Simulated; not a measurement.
# Timings for AlGe7O16: PBE and PBE0

The system is a supercell of composition AlGe7O16 with a charge of +1 per cell. A run at the PBE0 level (24 atoms, 1×1×1 shifted k mesh) needed 14 s, on 8 threads of an Arm Neoverse V2, building on an earlier run. Every run below took under a minute.

Cell: 24 atoms, edges of 6.347, 6.347 and 5.811 Å, angles of 90°, 9.75 Å³ per atom. Single points with forces, run with an electronic-structure code. Settings: plane waves to 420 eV with PAW (an earlier set); a 1×1×1 shifted k mesh; no spin polarisation. Each one ran with 8 threads of an Arm Neoverse V2.

| Method | Gap (eV) | Largest force (eV/Å) | Wall time | Notes |
| --- | --- | --- | --- | --- |
| PBE | 0.41 | 0.585 | 1.1 s |  |
| PBE0 | 1.68 | 0.513 | 14 s | started from an earlier run |

No ratio is drawn from the two times, since the runs differ in settings. From PBE to PBE0 the gap goes from 0.41 to 1.68 eV. At one k point in this cell, the results of PBE0 may be off. The forces show that the atoms are well away from equilibrium.

The PBE0 run was launched with `dft run input.yaml --threads 8 --pin off --max-ram 18841MiB --backend cpu --events-out ev --progress --plain --runs-dir out`.

Each time is the wall time of a single run on a shared host, where other jobs can slow it. The program was a development build of December 2026, and later builds may differ in speed. Gaps lie between the cell's highest filled and lowest empty level on the k mesh. The 1×1×1 mesh is coarse, and a denser one would cost more. Results belong to these settings; their convergence is not shown here.
